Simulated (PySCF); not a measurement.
C4H11NSi2 at 2 levels of theory: results, times and hardware

C4H11NSi2 has 18 atoms, and is taken here as neutral and with spin multiplicity 1. An NMR calculation at the PBE0/pcSseg-1 level (188 basis functions) finished in 25 s in PySCF, on 1 thread of an Arm Neoverse V2. Every run below took under a minute.

Neighbour distances include: Si–Si 2.76 Å, Si–C 1.89 to 1.92 Å, C–N 1.26 to 1.43 Å, Si–H 1.46 to 1.47 Å. NMR calculations with field gradients, run with PySCF 2.14.0 (with in-house routines). Settings: density fitting. Hardware for each run: 1 thread of an Arm Neoverse V2.

Method   Basis                     Mean C shielding (ppm)  Mean H shielding (ppm)  HOMO–LUMO gap (eV)  Wall time
PBE0     pcSseg-1 (188 functions)  129.3                   28.21                   6.13                25 s
ωB97X-D  STO-3G (54 functions)     191.2                   30.80                   11.04               6.9 s

No ratio is drawn from the two times, since the runs differ in settings.

Times are wall-clock times, each measured once on a host shared with other jobs, which makes it rough. Results belong to these settings; their convergence is not shown here.
